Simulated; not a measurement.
# The cost of calculations on InH2OCl2F

InH2OCl2F has 7 atoms, and is taken here as neutral and with spin multiplicity 1. A geometry optimisation at the PBE0-D4/def2-mTZVP level (129 basis functions) finished in 32 s, on 4 threads of an Arm Neoverse V1. Every run below took under a minute.

Neighbour distances at the start: In–Cl 2.30 to 2.31 Å, In–F 1.93 Å, O–H 0.96 to 0.99 Å. No bond of normal length joins InCl2F and H2O, which come within 2.12 Å. Geometry optimisation, run with an electronic-structure code. Settings: def2-mTZVP (129 functions); core potential. PBE0-D4 took 32 s on 4 threads of an Arm Neoverse V1. Result: energy −1286.57811 hartree, dipole 3.69 D.

Neighbour distances at the start: In–Cl 2.35 to 2.36 Å, In–F 1.94 Å, O–H 0.98 to 0.99 Å. No bond of normal length joins InCl2F and H2O, which come within 2.12 Å. Geometry optimisation, run with an electronic-structure code. Settings: def2-SVP (100 functions); core potential. BLYP-D4 took 20 s on 2 threads of an Arm Neoverse V1. Result: energy −1286.45369 hartree, dipole 2.91 D.

The PBE0-D4/def2-mTZVP run was launched with `dft run input.yaml --threads 4 --pin off --max-ram 5120MiB --backend cpu --events-out ev --progress --plain --runs-dir out`.

Times are wall-clock times, each measured once on a host shared with other jobs, which makes it rough. The program was a development build of December 2026, and later builds may differ in speed. Unless noted, its times include a search for a lower state from other starts. The results hold for the settings shown, and need not be converged.
